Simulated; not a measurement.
# C2H10NSi: results and run times by method

C2H10NSi (SMILES C[NH+](C)[SiH3]) has 14 atoms, and is taken here with a charge of +1 and with spin multiplicity 1. A run at the r²SCAN-D4/def2-SVP level (110 basis functions) needed 1.9 s, on 2 threads of an Arm Neoverse V2. Every run below took under ten seconds.

Neighbour distances include: Si–N 1.91 Å, C–N 1.47 Å, Si–H 1.46 Å, N–H 1.02 Å. Single points, computed with an electronic-structure code. Hardware for each run: 2 threads of an Arm Neoverse V2.

| Method | Basis | Energy (hartree) | Wall time | Notes |
| --- | --- | --- | --- | --- |
| r²SCAN-D4 | def2-SVP (110 functions) | −425.92457 | 1.9 s | no search from other starts |
| HF | STO-3G (34 functions) | −419.86466 | 0.14 s |  |

No ratio is drawn from the two times, since the runs differ in settings.

The r²SCAN-D4/def2-SVP run was launched with `dft run input.yaml --threads 2 --pin off --max-ram 4350MiB --events-out events.jsonl --progress --plain --runs-dir runs`.

Each time is the wall time of a single run on a host shared with other jobs, which makes it rough. The times of the program are those of a development build of December 2026. Unless noted, its times include a search for a lower state from other starts. Results belong to these settings; their convergence is not shown here.
